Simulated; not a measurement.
C2H6FInS: results and run times by method

C2H6FInS (SMILES C[S][In]([CH3])[F]) has 11 atoms, and is taken here as neutral and with spin multiplicity 1. A run at the CCSD(T)/def2-TZVPP level (269 basis functions) needed 82 s, on 4 threads of an Intel Xeon 6975P-C (Granite Rapids).

Neighbour distances include: In–S 2.37 Å, In–F 1.96 Å, In–C 2.13 Å, C–S 1.82 Å. Single points, computed with an electronic-structure code. Settings: core potential. Each run used 4 threads of an Intel Xeon 6975P-C (Granite Rapids).

Method      Basis                       Energy (hartree)  Correlation energy (hartree)  HOMO–LUMO gap (eV)  Dipole (D)  Wall time  Notes
LDA         def2-TZVPP (269 functions)  −765.05714        –                             3.81                –           0.90 s
BLYP-D4     def2-TZVPP (269 functions)  −768.06261        –                             3.81                –           1.4 s
B97M-V      def2-TZVPP (269 functions)  −768.01164        –                             4.37                –           5.0 s
r²SCAN-D4   def2-TZVPP (269 functions)  −768.10186        –                             4.45                4.73        2.8 s      also forces
HSE06-D4    def2-TZVPP (269 functions)  −767.80058        –                             5.21                –           2.3 s
PBE0-D4     def2-TZVPP (269 functions)  −767.81876        –                             5.98                –           2.0 s
r²SCANh-D4  def2-TZVPP (269 functions)  −768.07707        –                             5.19                –           3.0 s
PBE-QIDH    def2-TZVPP (269 functions)  −767.50030        –                             –                   –           3.9 s      12 frozen orbitals
MP2         def2-QZVPP (503 functions)  −766.90091        −1.32246                      –                   –           14 s       12 frozen orbitals
RPA@PBE     def2-TZVPP (269 functions)  −767.16300        −1.67818                      –                   –           3.9 s      12 frozen orbitals
CCSD(T)     def2-TZVPP (269 functions)  −766.69982        −1.14289                      –                   –           82 s       12 frozen orbitals

On like hardware and at like settings, PBE-QIDH/def2-TZVPP took about 2.7 times as long as BLYP-D4/def2-TZVPP, RPA@PBE/def2-TZVPP about 2.7 times and CCSD(T)/def2-TZVPP about 57 times. No ratio to BLYP-D4/def2-TZVPP is drawn for r²SCAN-D4/def2-TZVPP or MP2/def2-QZVPP, since the runs differ in settings.

The CCSD(T)/def2-TZVPP run was launched with:
    dft run in.yaml --threads 4 --pin off --events-out ev --progress --plain --max-ram 10444MiB

Each time is the wall time of a single run on a shared host, where other jobs can slow it. The times of the program are those of a development build of December 2026. Unless noted, its times include a search for a lower state from other starts. The results hold for the settings shown, and need not be converged.
